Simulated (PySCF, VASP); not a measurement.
# Timings for MgSiH4O: G₀W₀@PBE0 and more

The system is MgSiH4O in a periodic box. A run at the G₀W₀@PBE0 level (7 atoms, 1×1×1 k mesh) finished in 49 s in PySCF, on 2 threads of an Intel Xeon at 2.7 GHz, building on an earlier run.

Cell: 7 atoms, edges of 15.000, 12.000 and 12.000 Å, angles of 90°. Single points, run with PySCF 2.14.0. Settings: Gaussian basis pob-tzvp-rev2 (all-electron); a 1×1×1 k mesh; no spin polarisation; integrals read from an earlier run. Each one ran with 2 threads of an Intel Xeon at 2.7 GHz.
- RPA@PBE (7 frozen bands; time includes a second solve with a finite-size correction): 48 s; correlation energy −2.605 eV/atom
- G₀W₀@PBE0 (7 frozen bands): 49 s; gap 13.10 eV

No cost ratio is given, because of a start from an earlier run. The 13.10 eV of G₀W₀@PBE0 is a quasiparticle gap; its starting point has 8.65 eV.

Cell: 7 atoms, edges of 15.000, 12.000 and 12.000 Å, angles of 90°. Its atoms' positions may differ from those above. Single point with forces and stress, run with VASP 6.6.1. Settings: plane waves to 520 eV with PAW (H, Mg, O, Si); a 1×1×1 k mesh; no spin polarisation. PBE result: gap 4.90 eV, largest force 0.362 eV/Å.

The G₀W₀@PBE0 run was launched with `OMP_NUM_THREADS=2 python -u run.py > log`.

Each time is the wall time of a single run on a host shared with other jobs, which makes it rough. Gaps lie between the cell's highest filled and lowest empty level on the k mesh. The results hold for the settings shown, and need not be converged.
